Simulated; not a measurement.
AlGeNH7 at 2 levels of theory: results, times and hardware

AlGeNH7 has 10 atoms, and is taken here with a charge of +1 and with spin multiplicity 1. A run at the r²SCAN-D4/def2-SVP level (99 basis functions) took 1.9 s, on 2 threads of an Arm Neoverse V1. Every run below took under ten seconds.

Neighbour distances include: Al–Ge 2.54 Å, Al–N 2.01 Å, Ge–H 1.74 Å, Al–H 1.53 to 1.89 Å. Single points, computed with an electronic-structure code. Hardware for each run: 2 threads of an Arm Neoverse V1.

Method     Basis                    Energy (hartree)  Wall time  Notes
r²SCAN-D4  def2-SVP (99 functions)  −2377.71209       1.9 s      no search from other starts
HF         STO-3G (39 functions)    −2348.38405       0.18 s

No cost ratio is given, since the runs differ in settings.

The r²SCAN-D4/def2-SVP run was launched with:
    dft run input.yaml --threads 2 --pin off --max-ram 4350MiB --events-out events.jsonl --progress --plain --runs-dir runs

Times are wall-clock times, each measured once on a shared host, where other jobs can slow it. The program was a development build of December 2026, and later builds may differ in speed. Unless noted, its times include a search for a lower state from other starts. The results hold for the settings shown, and need not be converged.
